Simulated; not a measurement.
C2H4OSi: results and run times by method

C2H4OSi (SMILES C#C[SiH2]O) has 8 atoms, and is taken here as neutral and with spin multiplicity 1. A run at the CCSD(T)/def2-TZVPP level (191 basis functions) took 51 s, on 2 threads of an Arm Neoverse V1. Every run below took under a minute.

Neighbour distances include: Si–O 1.64 Å, Si–C 1.83 Å, C–C 1.21 Å, Si–H 1.48 Å. Single points, computed with an electronic-structure code. Hardware for each run: 2 threads of an Arm Neoverse V1.

Method     Basis                       Energy (hartree)  Correlation energy (hartree)  HOMO–LUMO gap (eV)  Dipole (D)  Wall time  Notes
LDA        def2-TZVPP (191 functions)  −440.94957        –                             5.43                –           1.1 s
revPBE-D4  def2-TZVPP (191 functions)  −443.29611        –                             5.60                –           1.9 s
B97M-V     def2-TZVPP (191 functions)  −443.29530        –                             6.06                –           8.0 s
r²SCAN-D4  def2-TZVPP (191 functions)  −443.27911        –                             6.11                1.63        4.4 s      also forces
BHLYP-D4   def2-TZVPP (191 functions)  −443.31572        –                             9.76                –           2.9 s
HSE06-D4   def2-TZVPP (191 functions)  −443.07528        –                             6.93                –           2.8 s
PBE0-D4    def2-TZVPP (191 functions)  −443.09007        –                             7.71                –           2.6 s
PBE-QIDH   def2-TZVPP (191 functions)  −442.98131        –                             –                   –           4.8 s      8 frozen orbitals
MP2        def2-QZVPP (361 functions)  −442.65860        −0.70999                      –                   –           16 s       8 frozen orbitals
RPA@PBE    def2-TZVPP (191 functions)  −442.96250        −1.07539                      –                   –           4.5 s      8 frozen orbitals
CCSD(T)    def2-TZVPP (191 functions)  −442.64860        −0.71618                      –                   –           51 s       8 frozen orbitals

At the same numerical settings on the same kind of machine, PBE-QIDH/def2-TZVPP took about 4.2 times as long as LDA/def2-TZVPP, RPA@PBE/def2-TZVPP about 3.9 times and CCSD(T)/def2-TZVPP about 44 times. No ratio to LDA/def2-TZVPP is drawn for r²SCAN-D4/def2-TZVPP or MP2/def2-QZVPP, since the runs differ in settings.

The CCSD(T)/def2-TZVPP run was launched with:
    dft run in.yaml --threads 2 --pin off --events-out ev --progress --plain --max-ram 4352MiB

Times are wall-clock times, each measured once on a host shared with other jobs, which makes it rough. The program was a development build of December 2026, and later builds may differ in speed. Unless noted, its times include a search for a lower state from other starts. The results hold for the settings shown, and need not be converged.
